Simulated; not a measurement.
The cost of calculations on C2H6SSn

C2H6SSn has 10 atoms, and is taken here as neutral and with spin multiplicity 1. A run at the CCSD(T)/def2-TZVPP level (238 basis functions) finished in 2.3 min, on 4 threads of an AMD EPYC 7R13 (Zen 3). Every run below took under five minutes.

Neighbour distances include: Sn–S 2.88 Å, Sn–C 2.16 Å, C–S 1.82 Å, Sn–H 1.71 Å. Single points, run with an electronic-structure code. Settings: core potential. Hardware for each run: 4 threads of an AMD EPYC 7R13 (Zen 3).

Method     Basis                       Energy (hartree)  Correlation energy (hartree)  HOMO–LUMO gap (eV)  Dipole (D)  Wall time  Notes
LDA        def2-TZVPP (238 functions)  −689.84922        –                             3.39                –           1.5 s
BLYP-D4    def2-TZVPP (238 functions)  −692.22409        –                             3.46                –           2.2 s
B97M-V     def2-TZVPP (238 functions)  −692.21922        –                             3.94                –           8.5 s
r²SCAN-D4  def2-TZVPP (238 functions)  −692.31934        –                             3.98                1.85        5.0 s      also forces
HSE06-D4   def2-TZVPP (238 functions)  −692.07717        –                             4.71                –           3.9 s
PBE0-D4    def2-TZVPP (238 functions)  −692.09179        –                             5.47                –           3.6 s
ωB97X-V    def2-TZVPP (238 functions)  −692.21595        –                             9.65                –           8.0 s
PBE-QIDH   def2-TZVPP (238 functions)  −691.79248        –                             –                   –           6.5 s      11 frozen orbitals
MP2        def2-QZVPP (446 functions)  −691.22280        −1.10428                      –                   –           20 s       11 frozen orbitals
RPA@PBE    def2-TZVPP (238 functions)  −691.40362        −1.35614                      –                   –           6.5 s      11 frozen orbitals
CCSD(T)    def2-TZVPP (238 functions)  −691.02573        −0.92406                      –                   –           2.3 min    11 frozen orbitals

At the same numerical settings on the same kind of machine, PBE-QIDH/def2-TZVPP took about 4.5 times as long as LDA/def2-TZVPP, RPA@PBE/def2-TZVPP about 4.5 times and CCSD(T)/def2-TZVPP about 94 times. No ratio to LDA/def2-TZVPP is drawn for r²SCAN-D4/def2-TZVPP or MP2/def2-QZVPP, since the runs differ in settings.

The CCSD(T)/def2-TZVPP run was launched with:
    dft run in.yaml --threads 4 --pin off --events-out ev --progress --plain --max-ram 10444MiB

Times are wall-clock times, each measured once on a host shared with other jobs, which makes it rough. The program was a development build of December 2026, and later builds may differ in speed. Unless noted, its times include a search for a lower state from other starts. Results belong to these settings; their convergence is not shown here.
